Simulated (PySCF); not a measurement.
How long does PBE0 take for C5H9NS?

C5H9NS (SMILES C=CC(=S)N(C)C) has 16 atoms, and is taken here as neutral and with spin multiplicity 1. A TDDFT calculation at the PBE0/def2-SVPD level (219 basis functions) finished in 42 s in PySCF, on 1 thread of an Arm Neoverse V1. Every run below took under a minute.

Neighbour distances: C–S 1.66 Å, C–N 1.34 to 1.45 Å, C–C 1.33 to 1.46 Å, C–H 1.08 to 1.09 Å. TDDFT calculation with polarisability and fields on a grid, computed with PySCF 2.14.0 (with in-house routines). Settings: def2-SVPD (219 functions); density fitting. PBE0 (6 singlets and 2 triplets) took 42 s on 1 thread of an Arm Neoverse V1. Result: lowest singlet excitation 2.71 eV, HOMO–LUMO gap 4.16 eV.

Another geometry was used too. Neighbour distances: C–S 1.66 Å, C–N 1.34 to 1.44 Å, C–C 1.33 to 1.46 Å, C–H 1.08 to 1.10 Å. Single point, computed with PySCF 2.14.0 (with in-house routines). Settings: pcSseg-1 (171 functions); density fitting; continuum solvent, chloroform. PBE took 9.1 s on 1 thread of an AMD EPYC 7B13 (Zen 3). Result: energy −648.32409 hartree, HOMO–LUMO gap 2.39 eV, dipole 6.17 D.

Times are wall-clock times, each measured once on a host shared with other jobs, which makes it rough. Results belong to these settings; their convergence is not shown here.
